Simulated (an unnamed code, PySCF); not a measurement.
# How long does ωB97X-D take for C5H9BS?

C5H9BS (SMILES C=C1CC1BSC) has 16 atoms, and is taken here as neutral and with spin multiplicity 1. An NMR calculation at the ωB97X-D/pcSseg-1 level (171 basis functions) took 29 s in PySCF, on 1 thread of an Intel Xeon 6975P-C (Granite Rapids).

Neighbour distances include: C–S 1.83 Å, B–S 1.77 Å, C–C 1.31 to 1.54 Å, B–C 1.55 Å. Single points, computed with the unnamed code. Each run used 4 threads of an Arm Neoverse V2.

| Method | Basis | Energy (hartree) | Notes |
| --- | --- | --- | --- |
| r²SCAN-D4 | def2-SVP (147 functions) | −618.49677 | no search from other starts |
| HF | STO-3G (48 functions) | −609.76853 |  |

Neighbour distances include: C–S 1.83 Å, B–S 1.77 Å, C–C 1.31 to 1.54 Å, B–C 1.55 Å. NMR calculation, run with PySCF 2.14.0 (with in-house routines). Settings: pcSseg-1 (171 functions); density fitting; continuum solvent, chloroform. ωB97X-D took 29 s on 1 thread of an Intel Xeon 6975P-C (Granite Rapids). Result: mean C shielding 125.8 ppm, mean H shielding 28.48 ppm, HOMO–LUMO gap 10.23 eV.

The r²SCAN-D4/def2-SVP run was launched with `dft run input.yaml --threads 4 --pin off --max-ram 7830MiB --events-out events.jsonl --progress --plain --runs-dir runs`.

Each time is the wall time of a single run on a host shared with other jobs, which makes it rough. The unnamed code was a development build of December 2026. Results belong to these settings; their convergence is not shown here.
